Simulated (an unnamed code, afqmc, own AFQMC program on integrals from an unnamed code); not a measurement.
How long does AFQMC/HF take for Y2?

Y2 has 2 atoms, and is taken here as neutral and with spin multiplicity 5, which need not be its ground state. A run at the AFQMC/HF/def2-SVP level (62 basis functions) took 32 s in afqmc, on one NVIDIA H100 GPU and 2 threads of an AMD EPYC 7R13 (Zen 3), building on an earlier run.

Neighbour distances: Y–Y 2.88 Å. Single points, run with the unnamed code. Settings: def2-TZVP (80 functions); unrestricted; core potential. Hardware for each run: 1 thread of an AMD EPYC 7R13 (Zen 3).

Method   Energy (hartree)  Notes
PBE      −76.50067
r²SCAN   −76.50710
B3LYP    −76.50781
PBE0     −76.46181
ωB97M-V  −76.31266
B2PLYP   −76.19035         8 frozen orbitals

No ratio to PBE is drawn for the higher levels, because of searches for a lower state.

The geometry is the same as above. Single point, run with afqmc (an in-house AFQMC program). Settings: def2-SVP (62 functions); unrestricted; 6 correlated electrons; integrals made beforehand. AFQMC/HF (phaseless, with the HF trial state; statistical error 0.71 millihartree) took 32 s on one NVIDIA H100 GPU and 2 threads of an AMD EPYC 7R13 (Zen 3). Result: energy −75.69921 hartree.

The AFQMC/HF/def2-SVP run was launched with:
    afqmc ham --method phaseless --trial hf --walkers 4000 --populations 20 --least-time 40 --time-step 0.005 --steps-per-block 20 --equilibration-blocks 160 --max-blocks 4000 --target-error 0.0007499999999999999 --factor-cut 1e-05 --start spin_pure --seed 4397 --taylor-order 6

Times are wall-clock times, each measured once on a host shared with other jobs, which makes it rough. Other jobs may have used the GPU too. The results hold for the settings shown, and need not be converged.
